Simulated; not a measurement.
# The cost of calculations on C6H16F2N2Ti

C6H16F2N2Ti has 27 atoms, and is taken here as neutral and with spin multiplicity 1. A run at the CCSD(T)/def2-TZVPP level (598 basis functions) finished in 2.1 min, on one NVIDIA H100 GPU and 11 threads of an AMD EPYC 7R13 (Zen 3). Every run below took under five minutes.

Neighbour distances include: Ti–F 1.78 Å, Ti–N 1.88 Å, Ti–C 2.90 to 2.91 Å, C–N 1.45 Å. Single points, run with an electronic-structure code. Each one ran with one NVIDIA H100 GPU and 11 threads of an AMD EPYC 7R13 (Zen 3).

| Method | Basis | Energy (hartree) | Correlation energy (hartree) | HOMO–LUMO gap (eV) | Dipole (D) | Wall time | Notes |
| --- | --- | --- | --- | --- | --- | --- | --- |
| LDA | def2-TZVPP (598 functions) | −1390.94110 | – | 2.14 | – | 19 s |  |
| revPBE-D4 | def2-TZVPP (598 functions) | −1397.16711 | – | 2.30 | – | 21 s |  |
| B97M-V | def2-TZVPP (598 functions) | −1397.07248 | – | 2.71 | – | 22 s |  |
| r²SCAN-D4 | def2-TZVPP (598 functions) | −1397.06181 | – | 2.61 | 3.08 | 20 s | also forces |
| BHLYP-D4 | def2-TZVPP (598 functions) | −1397.04470 | – | 7.03 | – | 19 s |  |
| HSE06-D4 | def2-TZVPP (598 functions) | −1396.52565 | – | 3.82 | – | 22 s |  |
| PBE0-D4 | def2-TZVPP (598 functions) | −1396.56415 | – | 4.60 | – | 22 s |  |
| PBE-QIDH | def2-TZVPP (598 functions) | −1396.35972 | – | – | – | 22 s | 15 frozen orbitals |
| MP2 | def2-QZVPP (1143 functions) | −1395.74853 | −2.61123 | – | – | 26 s | 15 frozen orbitals |
| RPA@PBE | def2-TZVPP (598 functions) | −1396.79717 | −3.88239 | – | – | 24 s | 15 frozen orbitals |
| CCSD(T) | def2-TZVPP (598 functions) | −1395.70403 | −2.60699 | – | – | 2.1 min | 15 frozen orbitals |

No ratio to LDA/def2-TZVPP is drawn for the higher levels, because of different settings or a GPU on a shared host. A busy host probably lengthened several of these runs.

The CCSD(T)/def2-TZVPP run was launched with `dft run in.yaml --threads 11 --pin off --events-out ev --progress --plain --max-ram 174080MiB --backend cuda --devices 0, --max-vram 75GiB`.

Each time is the wall time of a single run on a host shared with other jobs, which makes it rough. The program was a development build of December 2026, and later builds may differ in speed. Unless noted, its times include a search for a lower state from other starts. The results hold for the settings shown, and need not be converged.
